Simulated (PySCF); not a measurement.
The cost of calculations on C3H7BSi

C3H7BSi (SMILES BC1[SiH2]C1=C) has 12 atoms, and is taken here as neutral and with spin multiplicity 1. An NMR calculation at the B3LYP/pcSseg-2 level (285 basis functions) finished in 39 s in PySCF, on 1 thread of an Arm Neoverse V1. Every run below took under a minute.

Neighbour distances include: Si–C 1.83 to 1.98 Å, C–C 1.33 to 1.48 Å, B–C 1.51 Å, Si–H 1.48 Å. NMR calculations, run with PySCF 2.14.0 (with in-house routines). Settings: pcSseg-2 (285 functions); density fitting. Hardware for each run: 1 thread of an Arm Neoverse V1.

Method     Mean C shielding (ppm)  Mean H shielding (ppm)  HOMO–LUMO gap (eV)  Wall time
B97-D      63.9                    26.74                   4.23                52 s
PBE        59.3                    26.36                   4.18                49 s
B3LYP      59.0                    26.72                   5.71                39 s
CAM-B3LYP  61.2                    26.65                   8.42                57 s
PBE0       64.1                    26.49                   6.10                39 s

At the same numerical settings on the same kind of machine, B3LYP took about 0.80 times as long as PBE. A ratio under one can come from fewer iterations or a quieter host. No ratio to PBE is drawn for CAM-B3LYP or PBE0, because of possibly different loads on the hosts.

Each time is the wall time of a single run on a host shared with other jobs, which makes it rough. The results hold for the settings shown, and need not be converged.
